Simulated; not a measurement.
How long does CCSD(T) take for BiH2Br?

BiH2Br has 4 atoms, and is taken here with a charge of +1 and with spin multiplicity 2. A run at the CCSD(T)/def2-TZVPP level (126 basis functions) took 28 s, on 2 threads of an Intel Xeon 6975P-C (Granite Rapids), building on an earlier run.

Neighbour distances: Bi–Br 2.61 Å, Bi–H 1.80 Å. Single points, computed with an electronic-structure code. Settings: unrestricted; core potential. Hardware for each run: 2 threads of an Intel Xeon 6975P-C (Granite Rapids).

Method     Basis                       Energy (hartree)  Correlation energy (hartree)  Wall time  Notes
PBE-D4     def2-TZVP (110 functions)   −2789.30863       –                             1.0 s      no search from other starts; started from an earlier run
RPBE       def2-TZVP (110 functions)   −2789.60579       –                             2.5 s
r²SCAN-D4  def2-TZVP (110 functions)   −2789.74611       –                             2.3 s      no search from other starts; started from an earlier run
PBE0-D4    def2-TZVP (110 functions)   −2789.36280       –                             2.5 s
CCSD(T)    def2-TZVPP (126 functions)  −2787.52252       −0.69783                      28 s       13 frozen orbitals; no search from other starts; started from an earlier run

No ratio to PBE-D4/def2-TZVP is drawn for r²SCAN-D4/def2-TZVP, PBE0-D4/def2-TZVP or CCSD(T)/def2-TZVPP, because of different settings or a start from an earlier run.

The CCSD(T)/def2-TZVPP run was launched with:
    dft run in.yaml --threads 2 --pin off --events-out ev --progress --plain --max-ram 4352MiB

Each time is the wall time of a single run on a host shared with other jobs, which makes it rough. The program was a development build of December 2026, and later builds may differ in speed. Unless noted, its times include a search for a lower state from other starts. Results belong to these settings; their convergence is not shown here.
